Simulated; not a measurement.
# Be2H2Cl2 at 3 levels of theory: results, times and hardware

Be2H2Cl2 has 6 atoms, and is taken here as neutral and with spin multiplicity 3, which need not be its ground state. A run at the PBE0-D4/def2-TZVP level (124 basis functions) needed 1.8 s, on 4 threads of an Arm Neoverse V1. Every run below took under ten seconds.

Neighbour distances: Be–Cl 1.82 Å, Be–Be 1.98 Å, Be–H 1.48 Å. Single points, run with an electronic-structure code. Settings: def2-TZVP (124 functions); unrestricted; no search from other starts. Each run used 4 threads of an Arm Neoverse V1.

| Method | Energy (hartree) | Wall time | Notes |
| --- | --- | --- | --- |
| PBE-D4 | −950.67476 | 1.4 s | started from an earlier run |
| r²SCAN-D4 | −951.03300 | 3.6 s | started from an earlier run |
| PBE0-D4 | −950.74736 | 1.8 s |  |

No ratio to PBE-D4 is drawn for r²SCAN-D4 or PBE0-D4, because of different settings or a start from an earlier run.

The PBE0-D4 run was launched with `dft run in.yaml --threads 4 --pin off --events-out ev --progress --plain --max-ram 3916MiB`.

Each time is the wall time of a single run on a shared host, where other jobs can slow it. The times of the program are those of a development build of December 2026. Results belong to these settings; their convergence is not shown here.
